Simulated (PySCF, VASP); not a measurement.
# BH2SF at 3 levels of theory: results, times and hardware

The system is BH2SF in a periodic box. A run at the G₀W₀@PBE0 level (5 atoms, 1×1×1 k mesh) needed 15 s in PySCF, on 2 threads of an Intel Xeon at 2.7 GHz, building on an earlier run.

Cell: 5 atoms, edges of 12.000, 11.000 and 12.000 Å, angles of 90°. Single points, computed with PySCF 2.14.0. Settings: Gaussian basis cc-pvdz (all-electron); a 1×1×1 k mesh; no spin polarisation; integrals read from an earlier run. Hardware for each run: 2 threads of an Intel Xeon at 2.7 GHz.

| Method | Gap (eV) | Correlation energy (eV/atom) | Wall time | Notes |
| --- | --- | --- | --- | --- |
| RPA@PBE | – | −3.519 | 20 s | 7 frozen bands; time includes a second solve with a finite-size correction |
| G₀W₀@PBE0 | 12.16 | – | 15 s | 7 frozen bands |

No ratio is drawn from the two times, because of a start from an earlier run. The 12.16 eV of G₀W₀@PBE0 is a quasiparticle gap; its starting point has 7.80 eV.

The cell is the same as above. Single point with forces, stress and fields on a grid, run with VASP 6.6.1. Settings: plane waves to 520 eV with PAW (B, F, H, S); a 1×1×1 k mesh; no spin polarisation. PBE result: gap 5.42 eV, largest force 0.802 eV/Å.

The forces show that the atoms are well away from equilibrium.

The G₀W₀@PBE0 run was launched with `OMP_NUM_THREADS=2 python -u run.py > log`.

Each time is the wall time of a single run on a shared host, where other jobs can slow it. Gaps lie between the cell's highest filled and lowest empty level on the k mesh. Results belong to these settings; their convergence is not shown here.
